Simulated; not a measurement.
# How long does CCSD(T) take for Li2Al2?

Li2Al2 has 4 atoms, and is taken here with a charge of −1 and with spin multiplicity 4, which need not be its ground state. A run at the CCSD(T)/def2-TZVPPD level (140 basis functions) needed 14 s, on 4 threads of an Intel Xeon Platinum 8259CL (Cascade Lake), building on an earlier run. Every run below took under a minute.

Neighbour distances: Al–Al 2.55 Å, Li–Al 3.00 Å, Li–Li 2.73 Å. Single points, computed with an electronic-structure code. Settings: unrestricted; no search from other starts. Hardware for each run: 4 threads of an Intel Xeon Platinum 8259CL (Cascade Lake).

| Method | Basis | Energy (hartree) | Correlation energy (hartree) | Wall time | Notes |
| --- | --- | --- | --- | --- | --- |
| BLYP-D4 | def2-TZVPD (120 functions) | −499.89158 | – | 1.9 s | started from an earlier run |
| PBE-D4 | def2-TZVPD (120 functions) | −499.58517 | – | 1.5 s | started from an earlier run |
| r²SCAN-D4 | def2-TZVPD (120 functions) | −499.82519 | – | 5.5 s | started from an earlier run |
| HF | STO-3G (28 functions) | −492.50291 | – | 0.25 s |  |
| LC-ωPBE | def2-TZVPD (120 functions) | −499.66170 | – | 4.3 s | started from an earlier run |
| r²SCAN0-D4 | def2-TZVPD (120 functions) | −499.81293 | – | 6.0 s | started from an earlier run |
| r²SCANh-D4 | def2-TZVPD (120 functions) | −499.82009 | – | 6.5 s | started from an earlier run |
| MP2 | def2-TZVPD (120 functions) | −498.91254 | −0.20394 | 1.5 s | 10 frozen orbitals; started from an earlier run |
| RPA@PBE | def2-TZVPD (120 functions) | −499.13628 | −0.45815 | 2.0 s | 10 frozen orbitals; started from an earlier run |
| CCSD(T) | def2-TZVPPD (140 functions) | −498.97578 | −0.26568 | 14 s | 10 frozen orbitals; started from an earlier run |

No ratio to PBE-D4/def2-TZVPD is drawn for the higher levels, because of different settings or a start from an earlier run. The highest filled level lies above zero in at least one run, where the extra charge is then held only by the finite basis. ⟨S²⟩ of the unrestricted determinant reaches 4.25, against 3.75 for a pure spin state. The T1 diagnostic reaches 0.075, so coupled cluster is less dependable here than usual.

The CCSD(T)/def2-TZVPPD run was launched with `dft run in.yaml --threads 4 --pin off --events-out ev --progress --plain --max-ram 3916MiB`.

Each time is the wall time of a single run on a shared host, where other jobs can slow it. The times of the program are those of a development build of December 2026. Results belong to these settings; their convergence is not shown here.
